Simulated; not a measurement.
# C3H9MnN6S3 at 7 levels of theory: results, times and hardware

C3H9MnN6S3 has 22 atoms, and is taken here with a charge of −1 and with spin multiplicity 4, which need not be its ground state. A run at the RPA@PBE/def2-TZVP level (489 basis functions) took 7.5 s, on one NVIDIA H100 GPU and 2 threads of an AMD EPYC 7R13 (Zen 3), building on an earlier run. Every run below took under a minute.

Neighbour distances: Mn–N 1.91 to 2.20 Å, C–S 1.63 to 1.64 Å, C–N 1.20 Å, N–H 1.03 to 1.05 Å. No bond of normal length joins C3H6MnN5S3 and NH3, which come within 1.91 Å. Single points, run with an electronic-structure code. Settings: def2-TZVP (489 functions); unrestricted; no search from other starts; started from an earlier run. Each run used one NVIDIA H100 GPU and 2 threads of an AMD EPYC 7R13 (Zen 3).

| Method | Energy (hartree) | Correlation energy (hartree) | Wall time | Notes |
| --- | --- | --- | --- | --- |
| PBE-D4 | −2793.06254 | – | 4.0 s | density fitting |
| r²SCAN-D4 | −2793.96221 | – | 6.5 s | density fitting |
| PBE0-D4 | −2793.14904 | – | 12 s | density fitting |
| r²SCAN0-D4 | −2793.82554 | – | 9.0 s | density fitting |
| ωB97X-V | −2793.80503 | – | 9.5 s | density fitting |
| MP2 | −2790.97464 | −2.66541 | 7.0 s | 29 frozen orbitals |
| RPA@PBE | −2792.26208 | −4.22200 | 7.5 s | 29 frozen orbitals |

No ratio to PBE-D4 is drawn for the higher levels, because of different settings or a start from an earlier run. The highest filled level lies above zero in at least one run, where the extra charge is then held only by the finite basis. ⟨S²⟩ of the unrestricted determinant reaches 3.92, against 3.75 for a pure spin state.

The RPA@PBE run was launched with `dft run in.yaml --threads 2 --pin off --events-out ev --progress --plain --max-ram 22528MiB --backend cuda --devices 0, --max-vram 18GiB`.

Times are wall-clock times, each measured once on a shared host, where other jobs can slow it. Other jobs may have used the GPU too. The program was a development build of December 2026, and later builds may differ in speed. The results hold for the settings shown, and need not be converged.
